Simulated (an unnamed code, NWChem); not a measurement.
The cost of calculations on SiN2H4ClF

SiN2H4ClF (SMILES N[Si](N)(F)Cl) has 9 atoms, and is taken here as neutral and with spin multiplicity 1. A run at the CCSD(T)/def2-TZVPP level (233 basis functions) finished in 53 s in the unnamed code, on 4 threads of an Intel Xeon Platinum 8581C (Emerald Rapids).

Neighbour distances: Si–Cl 2.05 Å, Si–F 1.59 Å, Si–N 1.68 to 1.69 Å, N–H 1.01 Å. Single points, computed with the unnamed code. Each one ran with 4 threads of an Intel Xeon Platinum 8581C (Emerald Rapids).

Method     Basis                       Energy (hartree)  Correlation energy (hartree)  HOMO–LUMO gap (eV)  Dipole (D)  Wall time  Notes
LDA        def2-TZVPP (233 functions)  −957.59206        –                             6.42                –           0.85 s
revPBE-D4  def2-TZVPP (233 functions)  −961.57187        –                             6.38                –           1.2 s
B97M-V     def2-TZVPP (233 functions)  −961.52871        –                             7.04                –           3.9 s
r²SCAN-D4  def2-TZVPP (233 functions)  −961.62239        –                             7.45                2.50        2.5 s      also forces
BHLYP-D4   def2-TZVPP (233 functions)  −961.68952        –                             10.71               –           1.8 s
HSE06-D4   def2-TZVPP (233 functions)  −961.26172        –                             7.94                –           1.9 s
PBE0-D4    def2-TZVPP (233 functions)  −961.28596        –                             8.72                –           1.8 s
PBE-QIDH   def2-TZVPP (233 functions)  −961.09197        –                             –                   –           3.2 s      13 frozen orbitals
MP2        def2-QZVPP (431 functions)  −960.53334        −1.06542                      –                   –           11 s       13 frozen orbitals
RPA@PBE    def2-TZVPP (233 functions)  −960.91622        −1.53933                      –                   –           3.2 s      13 frozen orbitals
CCSD(T)    def2-TZVPP (233 functions)  −960.48467        −1.04960                      –                   –           53 s       13 frozen orbitals

With matching settings and hardware, PBE-QIDH/def2-TZVPP took about 2.6 times as long as revPBE-D4/def2-TZVPP, RPA@PBE/def2-TZVPP about 2.7 times and CCSD(T)/def2-TZVPP about 44 times. No ratio to revPBE-D4/def2-TZVPP is drawn for r²SCAN-D4/def2-TZVPP or MP2/def2-QZVPP, since the runs differ in settings.

Neighbour distances: Si–Cl 2.05 Å, Si–F 1.59 Å, Si–N 1.68 to 1.69 Å, N–H 1.01 Å. Single points, computed with NWChem 7.3.0. Each one ran with 1 thread of an Intel Xeon Platinum 8375C (Ice Lake).

Method   Basis                      Energy (hartree)  Correlation energy (hartree)  HOMO–LUMO gap (eV)  Dipole (D)  Notes
PBE      6-31G (61 functions)       −960.88230        –                             6.50                3.15        also forces
HF       def2-SVP (98 functions)    −958.89342        –                             15.98               2.70        also forces
PBE0     def2-SVP (98 functions)    −960.74091        –                             9.18                2.63        also forces
MP2      def2-SVPD (146 functions)  −959.72028        −0.79725                      –                   –           13 frozen orbitals; also forces
CCSD(T)  3-21G (61 functions)       −954.86090        −0.44930                      –                   –           13 frozen orbitals

No ratio to PBE/6-31G is drawn for PBE0/def2-SVP, MP2/def2-SVPD or CCSD(T)/3-21G, since the runs differ in settings.

The CCSD(T)/def2-TZVPP run was launched with:
    dft run in.yaml --threads 4 --pin off --events-out ev --progress --plain --max-ram 10444MiB

Each time is the wall time of a single run on a shared host, where other jobs can slow it. The times of the unnamed code are those of a development build of December 2026. Unless noted, its times include a search for a lower state from other starts. Results belong to these settings; their convergence is not shown here.
